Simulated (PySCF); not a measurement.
C4H10O3S: results and run times by method

C4H10O3S (SMILES CC(C)CS(=O)(=O)O) has 18 atoms, and is taken here as neutral and with spin multiplicity 1. An NMR calculation at the B97-2/pcSseg-1 level (193 basis functions) took 29 s in PySCF, on 1 thread of an Arm Neoverse V2. Every run below took under a minute.

Neighbour distances include: S–O 1.43 to 1.62 Å, C–S 1.80 Å, C–C 1.52 to 1.53 Å, O–H 0.96 Å. NMR calculation, run with PySCF 2.14.0 (with in-house routines). Settings: pcSseg-1 (193 functions); density fitting; continuum solvent, chloroform. B97-2 took 29 s on 1 thread of an Arm Neoverse V2. Result: mean C shielding 152.0 ppm, mean H shielding 29.76 ppm, HOMO–LUMO gap 9.58 eV.

Another geometry was used too. Neighbour distances include: S–O 1.43 to 1.62 Å, C–S 1.78 Å, C–C 1.53 Å, O–H 0.96 Å. Single point, computed with PySCF 2.14.0 (with in-house routines). Settings: def2-SVP (166 functions); density fitting. OPBE took 21 s on 1 thread of an Arm Neoverse V2. Result: energy −781.65085 hartree, HOMO–LUMO gap 7.00 eV, dipole 3.00 D.

Times are wall-clock times, each measured once on a shared host, where other jobs can slow it. Results belong to these settings; their convergence is not shown here.
